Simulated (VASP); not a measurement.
# What PBE and HSE06 cost for Au4BP

The system is a crystal of composition Au4BP. A run at the HSE06 level (6 atoms, 2×2×2 k mesh) finished in 6.2 min in VASP, with 1 MPI rank on an Intel Xeon Platinum 8488C (Sapphire Rapids). Every run below took under ten minutes.

Cell: 6 atoms, space group I222, edges of 5.128, 5.469 and 5.791 Å, angles of 61.8°, 63.7° and 90°, 20.63 Å³ per atom. Single points with forces and stress, run with VASP 6.6.1. Settings: no spin polarisation. Each one ran with 1 MPI rank on an Intel Xeon Platinum 8488C (Sapphire Rapids).
- PBE (plane waves to 500 eV with PAW (Au, B, P); 8×8×8 mesh): 4.3 min; no gap, pressure 33.2 GPa, largest force 8.688 eV/Å
- HSE06 (plane waves to 420 eV with PAW (Au, B, P); 2×2×2 mesh; also fields on a grid): 6.2 min; gap 1.00 eV, pressure 29.9 GPa, largest force 8.320 eV/Å

No ratio is drawn from the two times, since the runs differ in settings. The forces show that the atoms are well away from equilibrium. The time of HSE06 includes a first step with PBE, which took 13 s. A busy host probably lengthened the run of HSE06.

Each step of the HSE06 run was launched with `mpirun -np 1 vasp_std > vasp.out`.

Each time is the wall time of a single run on a shared host, where other jobs can slow it. Gaps are read on the k mesh, which can miss the band edges. The 2×2×2 mesh is coarse, and a denser one would cost more. Results belong to these settings; their convergence is not shown here.
